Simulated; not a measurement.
CH5S2: results and run times by method

CH5S2 has 8 atoms, and is taken here with a charge of +1 and with spin multiplicity 1. A run at the CCSD(T)/def2-TZVPP level (185 basis functions) finished in 40 s, on 2 threads of an Arm Neoverse V2. Every run below took under a minute.

Neighbour distances: C–S 1.60 Å, S–H 1.34 to 1.37 Å, C–H 1.10 Å. No bond of normal length joins CH3S and H2S, which come within 3.04 Å. Single points, run with an electronic-structure code. Settings: def2-TZVPP (185 functions). Each run used 2 threads of an Arm Neoverse V2.

Method     Energy (hartree)  Correlation energy (hartree)  HOMO–LUMO gap (eV)  Wall time  Notes
PBE-D4     −836.69730        –                             –                   1.6 s
r²SCAN-D4  −837.00808        –                             –                   3.8 s
B3LYP-D4   −837.13490        –                             –                   2.5 s
PBE0-D4    −836.75680        –                             3.60                2.4 s
ωB97M-V    −837.00191        –                             –                   8.5 s
CCSD(T)    −836.04561        −0.60315                      –                   40 s       11 frozen orbitals

With matching settings and hardware, r²SCAN-D4 took about 2.3 times as long as PBE-D4, ωB97M-V about 5.3 times and CCSD(T) about 25 times.

The CCSD(T) run was launched with:
    dft run in.yaml --threads 2 --pin off --events-out ev --progress --plain --max-ram 4352MiB

Each time is the wall time of a single run on a shared host, where other jobs can slow it. The program was a development build of December 2026, and later builds may differ in speed. Unless noted, its times include a search for a lower state from other starts. The results hold for the settings shown, and need not be converged.
